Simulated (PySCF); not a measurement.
# Timings for TlB3NH15: HF and r²SCAN

TlB3NH15 has 20 atoms, and is taken here as neutral and with spin multiplicity 1. A run at the r²SCAN level (157 basis functions) took 14 s in PySCF, on 4 threads of an Arm Neoverse V2, building on an earlier run. Every run below took under a minute.

Neighbour distances include: Tl–N 2.47 Å, Tl–B 2.45 to 2.48 Å, Tl–H 2.08 to 2.16 Å, N–H 1.02 Å. Single points with forces, computed with PySCF 2.14.0. Settings: Tl def2-SVP with ECP60, B def2-SVP, H def2-SVP, N def2-SVP (157 functions); density fitting; started from an earlier run. Hardware for each run: 4 threads of an Arm Neoverse V2.
- r²SCAN: 14 s; energy −310.59489 hartree, HOMO–LUMO gap 4.32 eV, dipole 5.09 D
- HF: 3.0 s; energy −308.45338 hartree, HOMO–LUMO gap 12.31 eV, dipole 5.25 D

No ratio is drawn from the two times, because of a start from an earlier run.

The r²SCAN run was launched with `OMP_NUM_THREADS=4 python run.py`.

Times are wall-clock times, each measured once on a host shared with other jobs, which makes it rough. Results belong to these settings; their convergence is not shown here.
